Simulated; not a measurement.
# How long does r²SCAN take for MgNi2In?

The system is a crystal of composition MgNi2In. A relaxation of cell and atoms at the r²SCAN level (4 atoms, 14×14×14 k mesh) finished in 1.8 min, on 1 thread of an Arm Neoverse V2.

Starting cell: 4 atoms, space group Fm-3m, edges of 4.374 Å, angles of 60°, 14.79 Å³ per atom. Relaxations of cell and atoms, run with an electronic-structure code. Settings: a 14×14×14 k mesh; no spin polarisation.

| Method | Basis | Relaxed volume (Å³/atom) | Gap (eV) | Wall time | Hardware |
| --- | --- | --- | --- | --- | --- |
| PBE | PAW, 420 eV | 14.84 | none | 35 s | 1 thread, Arm Neoverse V1 |
| r²SCAN | PAW, 500 eV | 14.32 | none | 1.8 min | 1 thread, Arm Neoverse V2 |

No ratio is drawn from the two times, since the runs differ in hardware and settings.

The r²SCAN run was launched with `dft run input.yaml --threads 1 --pin off --max-ram 2560MiB --backend cpu --events-out ev --progress --plain --runs-dir out`.

Times are wall-clock times, each measured once on a host shared with other jobs, which makes it rough. The program was a development build of December 2026, and later builds may differ in speed. The results hold for the settings shown, and need not be converged.
